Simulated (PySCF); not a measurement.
# The cost of calculations on LuNH3F3

LuNH3F3 has 8 atoms, and is taken here as neutral and with spin multiplicity 1. A run at the M06-L level (104 basis functions) took 9.4 s in PySCF, on 2 threads of an Arm Neoverse V1, building on an earlier run. Every run below took under ten seconds.

Neighbour distances: Lu–F 1.99 Å, Lu–N 2.42 Å, N–H 1.02 Å. Single points with forces, run with PySCF 2.14.0. Settings: Lu lcecp-1-SVP with ECP60, F def2-SVP, N def2-SVP, H def2-SVP (104 functions); density fitting; 14 f electrons in the core, outside the multiplicity; started from an earlier run. Each one ran with 2 threads of an Arm Neoverse V1.
- PBE: 6.5 s; energy −395.76553 hartree, HOMO–LUMO gap 6.14 eV, dipole 5.84 D
- M06-L: 9.4 s; energy −396.07721 hartree, HOMO–LUMO gap 7.37 eV, dipole 5.76 D

No ratio is drawn from the two times, because of a start from an earlier run.

The M06-L run was launched with `OMP_NUM_THREADS=2 python run.py`.

Times are wall-clock times, each measured once on a shared host, where other jobs can slow it. Results belong to these settings; their convergence is not shown here.
